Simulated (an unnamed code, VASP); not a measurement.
CdSiP2: results and run times by method

The system is a crystal of composition CdSiP2. A run at the G₀W₀@PBE level (4 atoms, 4×4×2 k mesh) needed 15 s in the unnamed code, on one NVIDIA H100 GPU and 2 threads of an AMD EPYC 7R13 (Zen 3).

Cell: 4 atoms, space group P-4m2, edges of 3.782, 3.782 and 5.939 Å, angles of 90°, 21.24 Å³ per atom. Single points, computed with the unnamed code. Settings: no spin polarisation.

Method      Basis        k mesh  Gap (eV)  Pressure (GPa)  Largest force (eV/Å)  Wall time  Hardware                                            Notes
PBE         PAW, 420 eV  8×8×4   0.44      1.6             0.051                 5.3 s      2 threads, Arm Neoverse V1                          also forces, stress and bands on a path
r²SCAN      PAW, 500 eV  6×6×4   0.73      0.0             0.001                 7.9 s      2 threads, Arm Neoverse V1                          also forces and stress
HSE06       PAW, 420 eV  4×4×2   1.17      0.1             0.097                 17 s       4 threads, Arm Neoverse V2                          also forces, stress and bands on a path
G₀W₀@HSE06  PAW, 420 eV  4×4×2   1.38      –               –                     43 s       1 × NVIDIA H100 + 2 threads, AMD EPYC 7R13 (Zen 3)  465 empty bands; screening to 180 eV; contour deformation
G₀W₀@PBE    PAW, 420 eV  4×4×2   0.97      –               –                     15 s       1 × NVIDIA H100 + 2 threads, AMD EPYC 7R13 (Zen 3)  465 empty bands; screening to 180 eV; plasmon pole
G₀W₀@PBE0   PAW, 420 eV  4×4×2   1.57      –               –                     30 s       1 × NVIDIA H100 + 2 threads, AMD EPYC 7R13 (Zen 3)  465 empty bands; screening to 180 eV; contour deformation

No ratio to PBE is drawn for the higher levels, since the runs differ in hardware or settings. The 1.38 eV of G₀W₀@HSE06 is a quasiparticle gap; its starting point has 1.17 eV.

The starting cell is the same as above. Relaxation of cell and atoms, computed with VASP 6.6.1. Settings: plane waves to 500 eV with PAW (Cd, P, Si); a 4×4×4 k mesh; no spin polarisation; HSE06 with 4 MPI ranks on an Intel Xeon Platinum 8559C (Emerald Rapids). Result: relaxed volume 21.27 Å³/atom, gap 1.17 eV.

HSE06 includes a first relaxation with PBE.

Starting cell: 8 atoms, space group P-4m2, edges of 3.861, 3.861 and 11.777 Å, angles of 90°, 21.94 Å³ per atom. Relaxation of cell and atoms, computed with the unnamed code. Further output: fields on a grid. Settings: plane waves to 500 eV with PAW; a 6×6×2 k mesh; no spin polarisation. r²SCAN took 55 s on 2 threads of an AMD EPYC 7R13 (Zen 3). Result: relaxed volume 21.47 Å³/atom, no gap.

The r²SCAN (relaxation) run was launched with:
    dft run input.yaml --threads 2 --pin off --max-ram 18432MiB --backend cpu --events-out ev --progress --plain --runs-dir out

Each time is the wall time of a single run on a shared host, where other jobs can slow it. Other jobs may have used the GPU too. The unnamed code was a development build of December 2026, and later builds may differ in speed. Gaps are read on the k mesh, which can miss the band edges. The results hold for the settings shown, and need not be converged.
